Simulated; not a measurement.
# How long does HSE06 take for ScSi15C16?

The system is a supercell of composition ScSi15C16. A run at the HSE06 level (32 atoms, 1×1×1 shifted k mesh) needed 32 s, on 8 threads of an Intel Xeon Platinum 8259CL (Cascade Lake), building on an earlier run. Every run below took under a minute.

Cell: 32 atoms, edges of 6.188, 6.188 and 10.129 Å, angles of 90°, 90° and 120°, 10.50 Å³ per atom. Single points with forces, run with an electronic-structure code. Settings: a 1×1×1 shifted k mesh; spin-polarised; total moment held. Each run used 8 threads of an Intel Xeon Platinum 8259CL (Cascade Lake).
- PBE (plane waves to 550 eV with PAW (an earlier set)): 5.1 s; gap 0.58 eV, largest force 0.022 eV/Å, net moment 1.00 μB
- r²SCAN (plane waves to 500 eV with PAW (an earlier set)): 9.4 s; gap 0.95 eV, largest force 0.153 eV/Å, net moment 1.00 μB
- HSE06 (plane waves to 420 eV with PAW (an earlier set); started from an earlier run; also populations, field gradients and analysis of states): 32 s; largest force 0.293 eV/Å

No ratio to PBE is drawn for r²SCAN or HSE06, since the runs differ in settings. At one k point in this cell, the results of HSE06 may be off.

The HSE06 run was launched with `dft run input.yaml --threads 8 --pin off --max-ram 18841MiB --backend cpu --events-out ev --progress --plain --runs-dir out`.

Times are wall-clock times, each measured once on a host shared with other jobs, which makes it rough. The times of the program are those of a development build of December 2026. With spin, its times can include a search for a lower state. Gaps lie between the cell's highest filled and lowest empty level on the k mesh. The 1×1×1 mesh is coarse, and a denser one would cost more. Results belong to these settings; their convergence is not shown here.
